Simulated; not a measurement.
# BSiH3BrCl: results and run times by method

BSiH3BrCl has 7 atoms, and is taken here as neutral and with spin multiplicity 1. A run at the CCSD(T)/def2-TZVPP level (205 basis functions) finished in 1.7 min, on 2 threads of an Arm Neoverse V2. Every run below took under five minutes.

Neighbour distances include: Si–Br 2.29 Å, B–Br 2.50 Å, Si–Cl 2.04 Å, B–Si 1.95 Å. Single points, run with an electronic-structure code. Each run used 2 threads of an Arm Neoverse V2.

| Method | Basis | Energy (hartree) | Correlation energy (hartree) | HOMO–LUMO gap (eV) | Dipole (D) | Wall time | Notes |
| --- | --- | --- | --- | --- | --- | --- | --- |
| LDA | def2-TZVPP (205 functions) | −3344.08336 | – | 4.30 | – | 1.4 s |  |
| revPBE-D4 | def2-TZVPP (205 functions) | −3350.23774 | – | 4.49 | – | 2.5 s |  |
| B97M-V | def2-TZVPP (205 functions) | −3349.94988 | – | 5.03 | – | 14 s |  |
| r²SCAN-D4 | def2-TZVPP (205 functions) | −3350.50628 | – | 5.00 | 1.00 | 6.5 s | also forces |
| HF | STO-3G (44 functions) | −3311.03633 | – | – | – | 0.15 s |  |
| HSE06-D4 | def2-TZVPP (205 functions) | −3349.97933 | – | 5.75 | – | 4.5 s |  |
| PBE0-D4 | def2-TZVPP (205 functions) | −3349.99146 | – | 6.52 | – | 3.7 s |  |
| ωB97X-V | def2-TZVPP (205 functions) | −3350.23741 | – | 10.88 | – | 11 s |  |
| B2PLYP | def2-TZVPP (205 functions) | −3349.92918 | – | – | – | 6.5 s | 20 frozen orbitals |
| MP2 | def2-QZVPP (376 functions) | −3348.48669 | −1.04428 | – | – | 21 s | 20 frozen orbitals |
| RPA@PBE | def2-TZVPP (205 functions) | −3348.45793 | −1.14323 | – | – | 5.5 s | 20 frozen orbitals |
| CCSD(T) | def2-TZVPP (205 functions) | −3348.13406 | −0.76369 | – | – | 1.7 min | 20 frozen orbitals |

At the same numerical settings on the same kind of machine, B2PLYP/def2-TZVPP took about 4.5 times as long as LDA/def2-TZVPP, RPA@PBE/def2-TZVPP about 3.8 times and CCSD(T)/def2-TZVPP about 70 times. No ratio to LDA/def2-TZVPP is drawn for r²SCAN-D4/def2-TZVPP or MP2/def2-QZVPP, since the runs differ in settings.

The CCSD(T)/def2-TZVPP run was launched with `dft run in.yaml --threads 2 --pin off --events-out ev --progress --plain --max-ram 4352MiB`.

Each time is the wall time of a single run on a host shared with other jobs, which makes it rough. The times of the program are those of a development build of December 2026. Unless noted, its times include a search for a lower state from other starts. The results hold for the settings shown, and need not be converged.
